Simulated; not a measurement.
# How long does CCSDTQ take for GaGeH3?

GaGeH3 has 5 atoms, and is taken here as neutral and with spin multiplicity 1. A run at the CCSDTQ/cc-pVDZ level (69 basis functions) finished in 20 s, on one NVIDIA H100 GPU and 2 threads of an AMD EPYC 7R13 (Zen 3).

Neighbour distances: Ga–Ge 2.32 Å, Ge–H 1.69 Å, Ga–H 1.58 Å. Single points, run with an electronic-structure code. Settings: cc-pVDZ (69 functions).

| Method | Energy (hartree) | Correlation energy (hartree) | HOMO–LUMO gap (eV) | Dipole (D) | Wall time | Hardware | Notes |
| --- | --- | --- | --- | --- | --- | --- | --- |
| PBE | −4002.94834 | – | 3.64 | – | 1.2 s | 1 thread, AMD EPYC 7R13 (Zen 3) |  |
| revPBE | −4003.26219 | – | – | – | 1.3 s | 1 thread, AMD EPYC 7R13 (Zen 3) |  |
| r²SCAN | −4003.53100 | – | – | 1.17 | 3.3 s | 1 thread, AMD EPYC 7R13 (Zen 3) | also forces |
| HF | −4000.24057 | – | – | – | 3.1 s | 1 thread, AMD EPYC 7R13 (Zen 3) | unrestricted |
| B3LYP | −4003.65826 | – | – | – | 2.4 s | 1 thread, AMD EPYC 7R13 (Zen 3) |  |
| PBE0 | −4003.04006 | – | 5.21 | 1.20 | 3.4 s | 1 thread, AMD EPYC 7R13 (Zen 3) | also forces |
| ωB97M-V | −4003.32444 | – | 8.81 | 1.21 | 9.5 s | 1 thread, AMD EPYC 7R13 (Zen 3) | also forces |
| B2PLYP | −4002.71064 | – | – | – | 3.3 s | 1 thread, AMD EPYC 7R13 (Zen 3) | 28 frozen orbitals |
| RPA@PBE | −4000.52439 | −0.32507 | – | – | 2.5 s | 1 thread, AMD EPYC 7R13 (Zen 3) | 28 frozen orbitals |
| CCSD(T) | −4000.44325 | −0.20268 | – | – | 4.4 s | 1 thread, AMD EPYC 7R13 (Zen 3) | 28 frozen orbitals; also forces |
| BCCD(T) | −4000.44329 | −0.20272 | – | – | 2.5 s | 1 thread, AMD EPYC 7R13 (Zen 3) | 28 frozen orbitals |
| CCSDT(Q) | −4000.44492 | −0.20434 | – | – | 10 s | 1 thread, AMD EPYC 7R13 (Zen 3) | 28 frozen orbitals |
| CCSDTQ | −4000.44495 | −0.20438 | – | – | 20 s | 1 × NVIDIA H100 + 2 threads, AMD EPYC 7R13 (Zen 3) | 28 frozen orbitals |

On like hardware and at like settings, RPA@PBE took about 2.0 times as long as PBE, BCCD(T) about 2.0 times and CCSDT(Q) about 8.1 times. No ratio to PBE is drawn for some of the others, since the runs differ in hardware or settings. CCSDTQ lies 1.70 millihartree below CCSD(T).

The CCSDTQ run was launched with `dft run in.yaml --threads 2 --pin off --events-out ev --progress --plain --max-ram 24576MiB --backend cuda --devices 0, --max-vram 18GiB`.

Each time is the wall time of a single run on a shared host, where other jobs can slow it. Other jobs may have used the GPU too. The program was a development build of December 2026, and later builds may differ in speed. Unless noted, its times include a search for a lower state from other starts. The results hold for the settings shown, and need not be converged.
